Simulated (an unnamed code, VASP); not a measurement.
# B18CN17H at 3 levels of theory: results, times and hardware

The system is a supercell of composition B18CN17H. A run at the HSE06 level (37 atoms, 1×1×1 shifted k mesh) took 14 s in the unnamed code, on 8 threads of an Arm Neoverse V1, building on an earlier run.

Cell: 37 atoms, edges of 7.465, 7.465 and 6.495 Å, angles of 90°, 90° and 120°, 8.47 Å³ per atom. Single points with forces, computed with the unnamed code. Settings: a 1×1×1 shifted k mesh; no spin polarisation. Each one ran with 8 threads of an Arm Neoverse V1.

| Method | Basis | Gap (eV) | Largest force (eV/Å) | Wall time | Notes |
| --- | --- | --- | --- | --- | --- |
| PBE | PAW (an earlier set), 550 eV | 4.53 | 0.010 | 2.2 s |  |
| r²SCAN | PAW (an earlier set), 500 eV | 5.10 | 0.281 | 3.1 s |  |
| HSE06 | PAW (an earlier set), 420 eV | 5.94 | 0.280 | 14 s | started from an earlier run; also populations and analysis of states |

No ratio to PBE is drawn for r²SCAN or HSE06, since the runs differ in settings.

The cell is the same as above. Single points with forces and stress, run with VASP 6.6.1. Settings: no spin polarisation.

| Method | Basis | k mesh | Gap (eV) | Pressure (GPa) | Largest force (eV/Å) | Hardware | Notes |
| --- | --- | --- | --- | --- | --- | --- | --- |
| PBE | PAW (B, C, H, N), 520 eV | 1×1×1 | 4.82 | 12.4 | 0.395 | 1 MPI rank, Intel Xeon | also fields on a grid |
| r²SCAN | PAW (B, C, H, N), 580 eV | 1×1×1 shifted | 5.14 | 8.3 | 0.226 | 1 MPI rank, Intel Xeon (Emerald Rapids) | symmetry off; also fields on a grid |
| HSE06 | PAW (B, C, H, N), 520 eV | 1×1×1 shifted | 6.00 | 6.3 | 0.210 | 1 MPI rank, Intel Xeon (Emerald Rapids) | PRECFOCK = Fast; symmetry off |

The HSE06 (unnamed code) run was launched with `dft run input.yaml --threads 8 --pin off --max-ram 19783MiB --backend cpu --events-out ev --progress --plain --runs-dir out`.

Times are wall-clock times, each measured once on a shared host, where other jobs can slow it. The times of the unnamed code are those of a development build of December 2026. Gaps lie between the cell's highest filled and lowest empty level on the k mesh. The 1×1×1 mesh is coarse, and a denser one would cost more. Results belong to these settings; their convergence is not shown here.
